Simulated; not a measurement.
# How long does CCSD(T) take for C2H5F3OSi?

C2H5F3OSi (SMILES CCO[Si](F)(F)F) has 12 atoms, and is taken here as neutral and with spin multiplicity 1. A run at the CCSD(T)/def2-SVP level (127 basis functions) finished in 25 s, on 4 threads of an Arm Neoverse V1.

Neighbour distances include: Si–F 1.57 Å, Si–O 1.60 Å, C–O 1.43 Å, C–C 1.51 Å. Single points, computed with an electronic-structure code. Hardware for each run: 4 threads of an Arm Neoverse V1.

| Method | Basis | Energy (hartree) | Correlation energy (hartree) | HOMO–LUMO gap (eV) | Dipole (D) | Wall time | Notes |
| --- | --- | --- | --- | --- | --- | --- | --- |
| LDA | def2-TZVPP (298 functions) | −739.60777 | – | 7.26 | – | 2.0 s |  |
| BLYP-D4 | def2-TZVPP (298 functions) | −743.87798 | – | 7.38 | – | 3.3 s |  |
| B97M-V | def2-TZVPP (298 functions) | −743.74043 | – | 8.19 | – | 16 s |  |
| r²SCAN-D4 | def2-TZVPP (298 functions) | −743.71459 | – | 8.39 | 2.61 | 8.5 s | also forces |
| HSE06-D4 | def2-TZVPP (298 functions) | −743.33565 | – | 9.23 | – | 6.0 s |  |
| LC-ωPBE | def2-TZVPP (298 functions) | −743.59677 | – | 15.05 | – | 4.7 s |  |
| PBE0-D4 | def2-TZVPP (298 functions) | −743.36259 | – | 10.01 | – | 5.5 s |  |
| B2PLYP | def2-TZVPP (298 functions) | −743.55154 | – | – | – | 10 s | 11 frozen orbitals |
| MP2 | def2-TZVPP (298 functions) | −742.68529 | −1.43390 | – | – | 7.0 s | 11 frozen orbitals |
| RPA@PBE | def2-TZVPP (298 functions) | −743.37701 | −2.20999 | – | – | 11 s | 11 frozen orbitals |
| CCSD(T) | def2-SVP (127 functions) | −741.71974 | −1.16547 | – | – | 25 s | 11 frozen orbitals |

On like hardware and at like settings, B2PLYP/def2-TZVPP took about 5.1 times as long as LDA/def2-TZVPP, MP2/def2-TZVPP about 3.6 times and RPA@PBE/def2-TZVPP about 5.6 times. No ratio to LDA/def2-TZVPP is drawn for r²SCAN-D4/def2-TZVPP or CCSD(T)/def2-SVP, since the runs differ in settings.

The CCSD(T)/def2-SVP run was launched with `dft run in.yaml --threads 4 --pin off --events-out ev --progress --plain --max-ram 11315MiB`.

Times are wall-clock times, each measured once on a host shared with other jobs, which makes it rough. The times of the program are those of a development build of December 2026. Unless noted, its times include a search for a lower state from other starts. The results hold for the settings shown, and need not be converged.
